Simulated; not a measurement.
# CH3NSSi: results and run times by method

CH3NSSi (SMILES N#C[SiH2]S) has 7 atoms, and is taken here as neutral and with spin multiplicity 1. A run at the CCSD(T)/def2-TZVPP level (188 basis functions) took 25 s, on 2 threads of an Intel Xeon Platinum 8488C (Sapphire Rapids). Every run below took under a minute.

Neighbour distances include: Si–S 2.12 Å, Si–C 1.85 Å, C–N 1.15 Å, S–H 1.34 Å. Single points, run with an electronic-structure code. Settings: def2-TZVPP (188 functions). Each run used 2 threads of an Intel Xeon Platinum 8488C (Sapphire Rapids).

| Method | Energy (hartree) | Correlation energy (hartree) | HOMO–LUMO gap (eV) | Wall time | Notes |
| --- | --- | --- | --- | --- | --- |
| PBE-D4 | −781.98960 | – | – | 1.3 s |  |
| r²SCAN-D4 | −782.31417 | – | – | 2.4 s |  |
| B3LYP-D4 | −782.47204 | – | – | 1.7 s |  |
| PBE0-D4 | −782.05020 | – | 7.13 | 1.8 s |  |
| ωB97M-V | −782.34942 | – | – | 4.8 s |  |
| CCSD(T) | −781.31688 | −0.69822 | – | 25 s | 12 frozen orbitals |

On like hardware and at like settings, r²SCAN-D4 took about 1.8 times as long as PBE-D4, ωB97M-V about 3.7 times and CCSD(T) about 19 times.

The CCSD(T) run was launched with `dft run in.yaml --threads 2 --pin off --events-out ev --progress --plain --max-ram 4352MiB`.

Times are wall-clock times, each measured once on a host shared with other jobs, which makes it rough. The program was a development build of December 2026, and later builds may differ in speed. Unless noted, its times include a search for a lower state from other starts. The results hold for the settings shown, and need not be converged.
